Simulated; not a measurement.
# What PBE and CCSD(T) cost for CH7NO2Si

CH7NO2Si (SMILES OC(O)N[SiH3]) has 12 atoms, and is taken here as neutral and with spin multiplicity 1. A run at the CCSD(T)/def2-TZVPP level (264 basis functions) finished in 4.1 min, on 4 threads of an Arm Neoverse V1.

Neighbour distances include: Si–N 1.73 Å, C–O 1.39 to 1.41 Å, C–N 1.42 Å, Si–H 1.48 to 1.49 Å. Single points, run with an electronic-structure code. Each one ran with 4 threads of an Arm Neoverse V1.

| Method | Basis | Energy (hartree) | Correlation energy (hartree) | HOMO–LUMO gap (eV) | Dipole (D) | Wall time | Notes |
| --- | --- | --- | --- | --- | --- | --- | --- |
| PBE-D4 | def2-TZVPP (264 functions) | −536.71757 | – | 5.80 | 1.16 | 2.9 s | also forces |
| r²SCAN-D4 | def2-TZVPP (264 functions) | −536.98919 | – | 6.59 | 1.19 | 6.0 s | also forces |
| PBE0-D4 | def2-TZVPP (264 functions) | −536.75524 | – | 8.05 | – | 3.4 s |  |
| ωB97M-V | def2-TZVPP (264 functions) | −537.03239 | – | 11.94 | 1.19 | 12 s | also forces |
| ωB97X-V | def2-TZVPP (264 functions) | −537.01948 | – | 12.42 | – | 8.0 s |  |
| B2PLYP | def2-TZVPP (264 functions) | −536.84464 | – | – | – | 6.5 s | 9 frozen orbitals |
| MP2 | def2-QZVPP (508 functions) | −536.27307 | −1.06266 | – | – | 34 s | 9 frozen orbitals |
| CCSD(T) | def2-TZVPP (264 functions) | −536.25161 | −1.06209 | – | – | 4.1 min | 9 frozen orbitals |

With matching settings and hardware, r²SCAN-D4/def2-TZVPP took about 2.1 times as long as PBE-D4/def2-TZVPP, and ωB97M-V/def2-TZVPP about 4.2 times. No ratio to PBE-D4/def2-TZVPP is drawn for the other higher levels, since the runs differ in settings.

The CCSD(T)/def2-TZVPP run was launched with `dft run in.yaml --threads 4 --pin off --events-out ev --progress --plain --max-ram 10444MiB`.

Times are wall-clock times, each measured once on a host shared with other jobs, which makes it rough. The program was a development build of December 2026, and later builds may differ in speed. Unless noted, its times include a search for a lower state from other starts. Results belong to these settings; their convergence is not shown here.
